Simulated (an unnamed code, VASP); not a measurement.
# Timings for CaClF: PBE, HSE06 and more

The system is a slab of composition CaClF. A run at the HSE06 level (3 atoms, 6×6×1 k mesh) finished in 59 s in the unnamed code, on 4 threads of an AMD EPYC 9R45 (Zen 5).

Cell: 3 atoms, edges of 3.631, 3.631 and 29.966 Å, angles of 90°, 90° and 120°. Single points with forces, stress and bands on a path, computed with the unnamed code. Settings: no spin polarisation. Hardware for each run: 4 threads of an AMD EPYC 9R45 (Zen 5).

| Method | Basis | k mesh | Gap (eV) | Largest force (eV/Å) | Wall time | Notes |
| --- | --- | --- | --- | --- | --- | --- |
| PBE | PAW, 420 eV | 12×12×1 | 4.63 | 0.126 | 3.3 s | also fields on a grid |
| r²SCAN | PAW, 500 eV | 12×12×1 | 5.18 | 0.002 | 5.1 s |  |
| HF | PAW, 420 eV | 6×6×1 | 10.73 | 0.302 | 70 s |  |
| HSE06 | PAW, 420 eV | 6×6×1 | 5.83 | 0.032 | 59 s |  |
| PBE0 | PAW, 420 eV | 6×6×1 | 6.55 | 0.033 | 61 s |  |

At the same numerical settings on the same kind of machine, PBE0 took about 0.87 times as long as HF. A ratio under one can come from fewer iterations or a quieter host.

The cell is the same as above. Single points with forces and stress, computed with VASP 6.6.1. Settings: no spin polarisation.

| Method | Basis | k mesh | Gap (eV) | Largest force (eV/Å) | Hardware | Notes |
| --- | --- | --- | --- | --- | --- | --- |
| PBE | PAW (Ca_sv, Cl, F), 520 eV | 12×12×1 | 4.64 | 0.152 | 1 MPI rank, Intel Xeon |  |
| r²SCAN | PAW (Ca_sv, Cl, F), 580 eV | 12×12×1 | 5.18 | 0.045 | 1 MPI rank, Intel Xeon |  |
| PBE0 | PAW (Ca_sv, Cl, F), 520 eV | 6×6×1 | 6.58 | 0.021 | 1 MPI rank, Intel Xeon Platinum 8259CL (Cascade Lake) | also fields on a grid |

The starting cell is the same as above. Relaxation of the atoms and part of the cell, computed with the unnamed code. Settings: plane waves to 420 eV with PAW; a 6×6×1 k mesh; no spin polarisation. HSE06 took 3.0 min on 4 threads of an AMD EPYC 9R45 (Zen 5). Result: gap 5.86 eV.

Another structure of this composition, at the start: 3 atoms, edges of 3.664, 3.664 and 29.966 Å, angles of 90°, 90° and 120°. Relaxations of the atoms and part of the cell, run with the unnamed code. Settings: a 12×12×1 k mesh; no spin polarisation. Hardware for each run: 4 threads of an AMD EPYC 9R45 (Zen 5).

| Method | Basis | Gap (eV) | Wall time |
| --- | --- | --- | --- |
| LDA | PAW, 420 eV | 4.43 | 9.3 s |
| r²SCAN | PAW, 500 eV | 5.18 | 16 s |

No cost ratio is given, since the runs differ in settings.

The HSE06 (single point) run was launched with `dft run input.yaml --threads 4 --pin off --max-ram 5529MiB --backend cpu --events-out ev --progress --plain --runs-dir out`.

Times are wall-clock times, each measured once on a host shared with other jobs, which makes it rough. The times of the unnamed code are those of a development build of December 2026. Gaps lie between the cell's highest filled and lowest empty level on the k mesh. The results hold for the settings shown, and need not be converged.
